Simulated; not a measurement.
# How long does CCSD(T) take for CH3BClFOSi?

CH3BClFOSi (SMILES FC1OB(Cl)[SiH2]1) has 9 atoms, and is taken here as neutral and with spin multiplicity 1. A run at the CCSD(T)/def2-TZVPP level (250 basis functions) finished in 2.8 min, on 4 threads of an Arm Neoverse V1. Every run below took under five minutes.

Neighbour distances include: B–Cl 1.73 Å, Si–C 1.94 Å, B–Si 2.01 Å, C–F 1.36 Å. Single points, computed with an electronic-structure code. Each one ran with 4 threads of an Arm Neoverse V1.

| Method | Basis | Energy (hartree) | Correlation energy (hartree) | HOMO–LUMO gap (eV) | Dipole (D) | Wall time | Notes |
| --- | --- | --- | --- | --- | --- | --- | --- |
| PBE-D4 | def2-TZVPP (250 functions) | −989.09782 | – | 4.50 | 1.88 | 2.7 s | also forces |
| r²SCAN-D4 | def2-TZVPP (250 functions) | −989.51678 | – | 5.00 | 2.03 | 5.5 s | also forces |
| B3LYP-D4 | def2-TZVPP (250 functions) | −989.73804 | – | 6.34 | 2.19 | 5.5 s | also forces |
| PBE0-D4 | def2-TZVPP (250 functions) | −989.16638 | – | 6.71 | – | 3.4 s |  |
| ωB97X-V | def2-TZVPP (250 functions) | −989.49994 | – | 11.28 | – | 8.5 s |  |
| B2PLYP | def2-TZVPP (250 functions) | −989.27646 | – | – | – | 6.0 s | 14 frozen orbitals |
| MP2 | def2-QZVPP (458 functions) | −988.35568 | −1.12713 | – | – | 21 s | 14 frozen orbitals |
| CCSD(T) | def2-TZVPP (250 functions) | −988.32173 | −1.12507 | – | – | 2.8 min | 14 frozen orbitals |

At the same numerical settings on the same kind of machine, r²SCAN-D4/def2-TZVPP took about 2.0 times as long as PBE-D4/def2-TZVPP, and B3LYP-D4/def2-TZVPP about 2.0 times. No ratio to PBE-D4/def2-TZVPP is drawn for the other higher levels, since the runs differ in settings.

The CCSD(T)/def2-TZVPP run was launched with `dft run in.yaml --threads 4 --pin off --events-out ev --progress --plain --max-ram 10444MiB`.

Each time is the wall time of a single run on a host shared with other jobs, which makes it rough. The times of the program are those of a development build of December 2026. Unless noted, its times include a search for a lower state from other starts. Results belong to these settings; their convergence is not shown here.
